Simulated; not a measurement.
# C4H3BrN2: results and run times by method

C4H3BrN2 (SMILES Brc1ccncn1) has 10 atoms, and is taken here as neutral and with spin multiplicity 1. A run at the CCSD(T)/def2-SVP level (131 basis functions) needed 98 s, on 2 threads of an AMD EPYC (Zen 3).

Neighbour distances: C–Br 1.90 Å, C–N 1.32 to 1.34 Å, C–C 1.40 Å, C–H 1.09 to 1.10 Å. Single points, computed with an electronic-structure code. Each one ran with 2 threads of an AMD EPYC (Zen 3).

| Method | Basis | Energy (hartree) | Correlation energy (hartree) | HOMO–LUMO gap (eV) | Dipole (D) | Wall time | Notes |
| --- | --- | --- | --- | --- | --- | --- | --- |
| PBE0 | def2-SVPD (185 functions) | −2836.79174 | – | 6.23 | 1.92 | 14 s | also forces |
| MP2 | def2-TZVPP (276 functions) | −2835.90197 | −1.28496 | – | – | 37 s | 15 frozen orbitals |
| CCSD(T) | def2-SVP (131 functions) | −2835.12906 | −1.12499 | – | – | 98 s | 15 frozen orbitals |

No ratio to PBE0/def2-SVPD is drawn for MP2/def2-TZVPP or CCSD(T)/def2-SVP, since the runs differ in settings.

Another geometry was used too. Neighbour distances: C–Br 1.90 Å, C–N 1.31 to 1.32 Å, C–C 1.39 Å, C–H 1.08 Å. Single point, run with an electronic-structure code. Settings: def2-SVP (131 functions); no search from other starts. r²SCAN-D4 took 1.8 s on 4 threads of an Arm Neoverse V1. Result: energy −2837.21860 hartree.

The CCSD(T)/def2-SVP run was launched with `dft run input.yaml --threads 2 --pin off --max-ram 5220MiB --events-out events.jsonl --progress --plain --runs-dir runs`.

Each time is the wall time of a single run on a shared host, where other jobs can slow it. The times of the program are those of a development build of December 2026. Unless noted, its times include a search for a lower state from other starts. Results belong to these settings; their convergence is not shown here.
